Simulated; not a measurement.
# Mo4Se4S4 at 2 levels of theory: results, times and hardware

The system is a slab of composition Mo4Se4S4. A run at the r²SCAN+rVV10 level (12 atoms, 6×6×1 k mesh) needed 92 s, on 4 threads of an Intel Xeon Platinum 8488C (Sapphire Rapids). Every run below took under five minutes.

Cell: 12 atoms, edges of 6.422, 6.422 and 24.300 Å, angles of 90°, 90° and 120°. Single points with forces and fields on a grid, computed with an electronic-structure code. Settings: a 6×6×1 k mesh; no spin polarisation. Each one ran with 4 threads of an Intel Xeon Platinum 8488C (Sapphire Rapids).

| Method | Basis | Gap (eV) | Largest force (eV/Å) | Wall time |
| --- | --- | --- | --- | --- |
| PBEsol | PAW (an earlier set), 420 eV | 1.68 | 0.170 | 16 s |
| r²SCAN+rVV10 | PAW (an earlier set), 500 eV | 1.79 | 0.062 | 92 s |

No ratio is drawn from the two times, since the runs differ in settings.

The r²SCAN+rVV10 run was launched with `dft run input.yaml --threads 4 --pin off --max-ram 12288MiB --backend cpu --events-out ev --progress --plain --runs-dir out`.

Each time is the wall time of a single run on a host shared with other jobs, which makes it rough. The times of the program are those of a development build of December 2026. Gaps lie between the cell's highest filled and lowest empty level on the k mesh. Results belong to these settings; their convergence is not shown here.
